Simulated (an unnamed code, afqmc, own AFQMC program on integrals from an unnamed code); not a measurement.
# TaNH2 at 12 levels of theory: results, times and hardware

TaNH2 has 4 atoms, and is taken here as neutral and with spin multiplicity 5, which need not be its ground state. A run at the CCSD(T)/def2-QZVPP level (198 basis functions) took 85 s in the unnamed code, on one NVIDIA H100 GPU and 1 thread of an AMD EPYC 7R13 (Zen 3).

Neighbour distances: Ta–N 1.96 Å, N–H 1.01 Å. Single points, computed with the unnamed code. Settings: unrestricted; core potential.

| Method | Basis | Energy (hartree) | Correlation energy (hartree) | Wall time | Hardware | Notes |
| --- | --- | --- | --- | --- | --- | --- |
| PBE | def2-SVP (56 functions) | −112.76654 | – | 8.5 s | 1 thread, Intel Xeon 6975P-C (Granite Rapids) |  |
| r²SCAN | def2-SVP (56 functions) | −112.80564 | – | 24 s | 1 thread, AMD EPYC 7R13 (Zen 3) |  |
| HF | def2-SVP (56 functions) | −111.89645 | – | 1.8 s | 1 thread, Intel Xeon 6975P-C (Granite Rapids) |  |
| B3LYP | def2-SVP (56 functions) | −112.81948 | – | 2.4 s | 1 thread, Intel Xeon 6975P-C (Granite Rapids) |  |
| CAM-B3LYP | def2-SVP (56 functions) | −112.71658 | – | 3.3 s | 1 thread, Intel Xeon 6975P-C (Granite Rapids) |  |
| ωB97X-V | def2-SVP (56 functions) | −112.72748 | – | 15 s | 1 thread, Intel Xeon 6975P-C (Granite Rapids) |  |
| B2PLYP | def2-SVP (56 functions) | −112.54543 | – | 3.1 s | 1 thread, Intel Xeon 6975P-C (Granite Rapids) | 5 frozen orbitals |
| RPA@PBE | def2-SVP (56 functions) | −112.28881 | −0.42155 | 10 s | 1 thread, Intel Xeon 6975P-C (Granite Rapids) | 5 frozen orbitals |
| CCSD(T) | def2-SVP (56 functions) | −112.15797 | −0.26152 | 23 s | 1 thread, Intel Xeon 6975P-C (Granite Rapids) | 5 frozen orbitals; also forces |
| CCSD(T) | def2-QZVPP (198 functions) | −112.32474 | −0.34100 | 85 s | 1 × NVIDIA H100 + 1 thread, AMD EPYC 7R13 (Zen 3) | 5 frozen orbitals |
| CCSDT(Q) | def2-SVP (56 functions) | −112.15932 | −0.26287 | 79 s | 1 thread, Intel Xeon 6975P-C (Granite Rapids) | 5 frozen orbitals |

No ratio to PBE/def2-SVP is drawn for the higher levels, because of different hardware or settings or searches for a lower state. CCSDT(Q)/def2-SVP lies 1.35 millihartree below CCSD(T)/def2-SVP.

The geometry is the same as above. Single point, run with afqmc (an in-house AFQMC program). Settings: def2-SVP (56 functions); unrestricted; 12 correlated electrons; integrals made beforehand. AFQMC/HF (phaseless, with the HF trial state; statistical error 1.47 millihartree) result: energy −112.15878 hartree.

Another geometry was used too. Neighbour distances: Ta–N 1.97 Å, N–H 1.03 to 1.09 Å. The geometry need not be a minimum. Single points, computed with the unnamed code. Settings: def2-SVP (56 functions); unrestricted; core potential. Hardware for each run: 1 thread of an Intel Xeon 6975P-C (Granite Rapids).

| Method | Energy (hartree) | Correlation energy (hartree) | Wall time | Notes |
| --- | --- | --- | --- | --- |
| PBE | −112.76488 | – | 2.4 s |  |
| MP2 | −112.12967 | −0.23788 | 2.0 s | 5 frozen orbitals; also forces |

The CCSD(T)/def2-QZVPP run was launched with `dft run in.yaml --threads 1 --pin off --events-out ev --progress --plain --max-ram 15360MiB --backend cuda --devices 0, --max-vram 18GiB`.

Each time is the wall time of a single run on a shared host, where other jobs can slow it. Other jobs may have used the GPU too. The times of the unnamed code are those of a development build of December 2026. Unless noted, its times include a search for a lower state from other starts. Results belong to these settings; their convergence is not shown here.
